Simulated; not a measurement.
The cost of calculations on KF2

KF2 (SMILES FF.[K+]) has 3 atoms, and is taken here with a charge of +1 and with spin multiplicity 1. A run at the CCSD(T)/def2-TZVPPD level (116 basis functions) took 4.1 s, on 2 threads of an Arm Neoverse V1.

Neighbour distances: F–F 1.38 Å. No bond of normal length joins K and F2, which come within 3.79 Å. Single points, computed with an electronic-structure code. Settings: def2-TZVPPD (116 functions). Each one ran with 2 threads of an Arm Neoverse V1.

Method     Energy (hartree)  Correlation energy (hartree)  HOMO–LUMO gap (eV)  Wall time  Notes
PBE-D4     −798.95555        –                             –                   1.0 s
r²SCAN-D4  −799.23543        –                             –                   2.3 s
B3LYP-D4   −799.36508        –                             –                   1.5 s
PBE0-D4    −798.99132        –                             8.27                1.2 s
ωB97M-V    −799.27903        –                             –                   5.5 s
CCSD(T)    −798.48179        −0.70568                      –                   4.1 s      7 frozen orbitals

At the same numerical settings on the same kind of machine, r²SCAN-D4 took about 2.3 times as long as PBE-D4, ωB97M-V about 5.5 times and CCSD(T) about 4.1 times.

The CCSD(T) run was launched with:
    dft run in.yaml --threads 2 --pin off --events-out ev --progress --plain --max-ram 5222MiB

Each time is the wall time of a single run on a shared host, where other jobs can slow it. The program was a development build of December 2026, and later builds may differ in speed. Unless noted, its times include a search for a lower state from other starts. The results hold for the settings shown, and need not be converged.
